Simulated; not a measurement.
# ZnH4O4 at 9 levels of theory: results, times and hardware

ZnH4O4 has 9 atoms, and is taken here with a charge of −2 and with spin multiplicity 1. A run at the CCSD(T)/def2-SVPD level (158 basis functions) needed 55 s, on 4 threads of an Arm Neoverse V1, building on an earlier run. Every run below took under a minute.

Neighbour distances: Zn–O 2.04 Å, O–H 0.97 Å. Single points, computed with an electronic-structure code. Settings: no search from other starts. Hardware for each run: 4 threads of an Arm Neoverse V1.

| Method | Basis | Energy (hartree) | Correlation energy (hartree) | HOMO–LUMO gap (eV) | Wall time | Notes |
| --- | --- | --- | --- | --- | --- | --- |
| PBE-D4 | def2-SVPD (158 functions) | −2081.69326 | – | 2.98 | 2.0 s | started from an earlier run |
| r²SCAN-D4 | def2-TZVPD (247 functions) | −2082.68772 | – | 2.54 | 6.5 s | started from an earlier run; also forces |
| HF | 6-31G (71 functions) | −2079.09203 | – | 13.61 | 0.40 s |  |
| B3LYP-D4 | 6-31G (71 functions) | −2082.29667 | – | 5.51 | 1.1 s |  |
| PBE0-D4 | def2-SVPD (158 functions) | −2081.69741 | – | 5.13 | 2.6 s | started from an earlier run |
| ωB97M-V | def2-TZVPD (247 functions) | −2082.65993 | – | 6.39 | 14 s | started from an earlier run |
| B2PLYP | def2-TZVPD (247 functions) | −2082.35782 | – | – | 8.5 s | 13 frozen orbitals; started from an earlier run |
| RPA@PBE | def2-SVPD (158 functions) | −2080.70211 | −1.69753 | – | 4.1 s | 13 frozen orbitals; started from an earlier run |
| CCSD(T) | def2-SVPD (158 functions) | −2080.30206 | −1.21938 | – | 55 s | 13 frozen orbitals; started from an earlier run |

No ratio to PBE-D4/def2-SVPD is drawn for the higher levels, because of different settings or a start from an earlier run. The highest filled level lies above zero in at least one run, where the extra charge is then held only by the finite basis.

The CCSD(T)/def2-SVPD run was launched with `dft run in.yaml --threads 4 --pin off --events-out ev --progress --plain --max-ram 3916MiB`.

Times are wall-clock times, each measured once on a host shared with other jobs, which makes it rough. The times of the program are those of a development build of December 2026. The results hold for the settings shown, and need not be converged.
